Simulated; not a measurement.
# The cost of calculations on LiSn2

LiSn2 has 3 atoms, and is taken here with a charge of +1 and with spin multiplicity 3, which need not be its ground state. A run at the PBE0-D4/def2-TZVP level (114 basis functions) took 2.1 s, on 4 threads of an Arm Neoverse V1.

Neighbour distances: Sn–Sn 2.62 Å, Li–Sn 2.83 Å. Single points, computed with an electronic-structure code. Settings: def2-TZVP (114 functions); unrestricted; no search from other starts; core potential. Each one ran with 4 threads of an Arm Neoverse V1.
- PBE-D4 (started from an earlier run): 1.2 s; energy −435.89777 hartree
- r²SCAN-D4 (started from an earlier run): 3.4 s; energy −436.07418 hartree
- PBE0-D4: 2.1 s; energy −435.91223 hartree

No ratio to PBE-D4 is drawn for r²SCAN-D4 or PBE0-D4, because of different settings or a start from an earlier run.

The PBE0-D4 run was launched with `dft run in.yaml --threads 4 --pin off --events-out ev --progress --plain --max-ram 3916MiB`.

Each time is the wall time of a single run on a host shared with other jobs, which makes it rough. The program was a development build of December 2026, and later builds may differ in speed. The results hold for the settings shown, and need not be converged.
